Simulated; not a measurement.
# What PBE and B3LYP cost for C4N4O4Ti

C4N4O4Ti has 13 atoms, and is taken here with a charge of +1 and with spin multiplicity 2. A run at the B3LYP-D4/def2-TZVP level (417 basis functions) needed 9.0 s, on one NVIDIA H100 GPU and 2 threads of an AMD EPYC 7R13 (Zen 3), building on an earlier run. Every run below took under ten seconds.

Neighbour distances: Ti–N 1.87 Å, C–O 1.18 Å, C–N 1.22 Å. Single points, run with an electronic-structure code. Settings: def2-TZVP (417 functions); unrestricted; no search from other starts; density fitting. Each run used one NVIDIA H100 GPU and 2 threads of an AMD EPYC 7R13 (Zen 3).

| Method | Energy (hartree) | Wall time | Notes |
| --- | --- | --- | --- |
| PBE-D4 | −1521.05704 | 6.0 s | started from an earlier run |
| B3LYP-D4 | −1521.96659 | 9.0 s | started from an earlier run |
| PBE0-D4 | −1520.98383 | 5.5 s |  |

No ratio to PBE-D4 is drawn for B3LYP-D4 or PBE0-D4, because of different settings or a start from an earlier run.

The B3LYP-D4 run was launched with `dft run in.yaml --threads 2 --pin off --events-out ev --progress --plain --max-ram 22528MiB --backend cuda --devices 0, --max-vram 18GiB`.

Each time is the wall time of a single run on a shared host, where other jobs can slow it. Other jobs may have used the GPU too. The program was a development build of December 2026, and later builds may differ in speed. Results belong to these settings; their convergence is not shown here.
